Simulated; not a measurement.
# Mn3AlN4 at 2 levels of theory: results, times and hardware

The system is a crystal of composition Mn3AlN4. A run at the r²SCAN level (8 atoms, 10×10×4 k mesh) needed 2.1 min, on 1 thread of an Arm Neoverse V2.

Cell: 8 atoms, space group P4/mmm, edges of 2.897, 2.897 and 8.221 Å, angles of 90°, 8.63 Å³ per atom. Single points with forces, stress and populations, computed with an electronic-structure code. Settings: spin-polarised. Each run used 1 thread of an Arm Neoverse V2.

| Method | Basis | k mesh | Gap (eV) | Pressure (GPa) | Largest force (eV/Å) | Net moment (μB) | Wall time |
| --- | --- | --- | --- | --- | --- | --- | --- |
| PBE | PAW, 420 eV | 8×8×4 | none | 0.2 | 0.012 | 8.54 | 32 s |
| r²SCAN | PAW, 500 eV | 10×10×4 | none | 5.9 | 0.886 | 10.25 | 2.1 min |

No cost ratio is given, since the runs differ in settings.

The r²SCAN run was launched with `dft run input.yaml --threads 1 --pin off --max-ram 2560MiB --backend cpu --events-out ev --progress --plain --runs-dir out`.

Each time is the wall time of a single run on a host shared with other jobs, which makes it rough. The program was a development build of December 2026, and later builds may differ in speed. With spin, its times can include a search for a lower state. Some runs may not have reached the lowest state. Results belong to these settings; their convergence is not shown here.
